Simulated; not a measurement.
# GeSi15 at 2 levels of theory: results, times and hardware

The system is a periodic cell of composition GeSi15. A run at the HSE06+SOC level (128 atoms, 1×1×1 k mesh) needed 10 min, on one NVIDIA GB200 GPU and 8 threads of an Arm Neoverse V2.

Cell: 128 atoms, space group P1, edges of 15.405 Å, angles of 60°, 20.19 Å³ per atom. Single point with forces, populations and analysis of states, computed with an electronic-structure code. Settings: plane waves to 420 eV with PAW; a 1×1×1 k mesh; noncollinear spin. HSE06+SOC took 10 min on one NVIDIA GB200 GPU and 8 threads of an Arm Neoverse V2. Result: gap 1.24 eV, largest force 0.098 eV/Å.

Starting cell: 128 atoms, space group P1, edges of 15.407 Å, angles of 60°, 20.21 Å³ per atom. Relaxation of the atoms and part of the cell, computed with an electronic-structure code. Further output: populations. Settings: plane waves to 420 eV with PAW; a 1×1×1 shifted k mesh; no spin polarisation. PBEsol took 7.2 s on one NVIDIA GB200 GPU and 8 threads of an Arm Neoverse V2. Result: relaxed volume 20.19 Å³/atom, gap 1.02 eV.

The HSE06+SOC run was launched with `dft run in.yaml --threads 8 --pin off --max-ram 118750MiB --runs-dir r --events-out ev --progress --plain --backend cuda --devices 0, --max-vram 170GiB`.

Times are wall-clock times, each measured once on a shared host, where other jobs can slow it. Other jobs may have used the GPU too. The times of the program are those of a development build of December 2026. With spin, its times can include a search for a lower state. Gaps are read on the k mesh, which can miss the band edges. Results belong to these settings; their convergence is not shown here.
